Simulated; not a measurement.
# How long does CCSD(T) take for BSiH3OCl?

BSiH3OCl has 7 atoms, and is taken here with a charge of −1 and with spin multiplicity 1. A run at the CCSD(T)/def2-TZVPPD level (227 basis functions) needed 76 s, on 2 threads of an Intel Xeon Platinum 8223CL. Every run below took under five minutes.

Neighbour distances include: B–Cl 1.89 Å, Si–O 1.71 Å, B–Si 2.00 Å, B–O 1.42 Å. Single points, run with an electronic-structure code. Settings: def2-TZVPPD (227 functions). Hardware for each run: 2 threads of an Intel Xeon Platinum 8223CL.

| Method | Energy (hartree) | Correlation energy (hartree) | HOMO–LUMO gap (eV) | Wall time | Notes |
| --- | --- | --- | --- | --- | --- |
| PBE-D4 | −851.30992 | – | – | 2.5 s |  |
| r²SCAN-D4 | −851.65416 | – | – | 4.0 s |  |
| B3LYP-D4 | −851.81504 | – | – | 3.9 s |  |
| PBE0-D4 | −851.37566 | – | 4.78 | 3.6 s |  |
| ωB97M-V | −851.68082 | – | – | 10 s |  |
| CCSD(T) | −850.63023 | −0.74856 | – | 76 s | 12 frozen orbitals |

At the same numerical settings on the same kind of machine, r²SCAN-D4 took about 1.6 times as long as PBE-D4, ωB97M-V about 4.0 times and CCSD(T) about 30 times.

The CCSD(T) run was launched with `dft run in.yaml --threads 2 --pin off --events-out ev --progress --plain --max-ram 4352MiB`.

Each time is the wall time of a single run on a shared host, where other jobs can slow it. The times of the program are those of a development build of December 2026. Unless noted, its times include a search for a lower state from other starts. Results belong to these settings; their convergence is not shown here.
